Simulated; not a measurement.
# How long does RPA@PBE take for C3B?

C3B has 4 atoms, and is taken here as neutral and with spin multiplicity 2. A run at the RPA@PBE/def2-TZVP level (124 basis functions) finished in 7.0 s, on 4 threads of an Arm Neoverse V1, building on an earlier run.

Neighbour distances: C–C 1.30 to 1.32 Å, B–C 1.39 Å. Single points, computed with an electronic-structure code. Settings: unrestricted. Each run used 4 threads of an Arm Neoverse V1.

| Method | Basis | Energy (hartree) | Correlation energy (hartree) | Dipole (D) | Wall time | Notes |
| --- | --- | --- | --- | --- | --- | --- |
| BLYP-D4 | def2-TZVP (124 functions) | −138.85967 | – | – | 5.5 s | no search from other starts; started from an earlier run |
| PBE-D4 | def2-TZVP (124 functions) | −138.70002 | – | – | 2.2 s | no search from other starts; started from an earlier run |
| r²SCAN-D4 | def2-TZVP (124 functions) | −138.80537 | – | 4.02 | 11 s | no search from other starts; started from an earlier run; also forces |
| HF | def2-TZVP (124 functions) | −138.04812 | – | – | 1.0 s | no search from other starts; started from an earlier run |
| B3LYP-D4 | 6-31G (36 functions) | −138.80738 | – | – | 2.8 s | no search from other starts |
| LC-ωPBE | def2-TZVP (124 functions) | −138.73321 | – | – | 2.5 s | no search from other starts; started from an earlier run |
| PBE0-D4 | def2-TZVP (124 functions) | −138.69973 | – | – | 29 s | started from an earlier run |
| B2PLYP | def2-TZVP (124 functions) | −138.75386 | – | – | 8.0 s | 4 frozen orbitals; no search from other starts; started from an earlier run |
| MP2 | def2-TZVP (124 functions) | −138.46220 | −0.41408 | – | 2.7 s | 4 frozen orbitals; no search from other starts; started from an earlier run |
| RPA@PBE | def2-TZVP (124 functions) | −138.77772 | −0.77871 | – | 7.0 s | 4 frozen orbitals; no search from other starts; started from an earlier run |

No ratio to PBE-D4/def2-TZVP is drawn for the higher levels, because of different settings or a start from an earlier run. ⟨S²⟩ of the unrestricted determinant reaches 2.01, against 0.75 for a pure spin state.

The RPA@PBE/def2-TZVP run was launched with `dft run in.yaml --threads 4 --pin off --events-out ev --progress --plain --max-ram 3916MiB`.

Times are wall-clock times, each measured once on a host shared with other jobs, which makes it rough. The times of the program are those of a development build of December 2026. Unless noted, its times include a search for a lower state from other starts. Results belong to these settings; their convergence is not shown here.
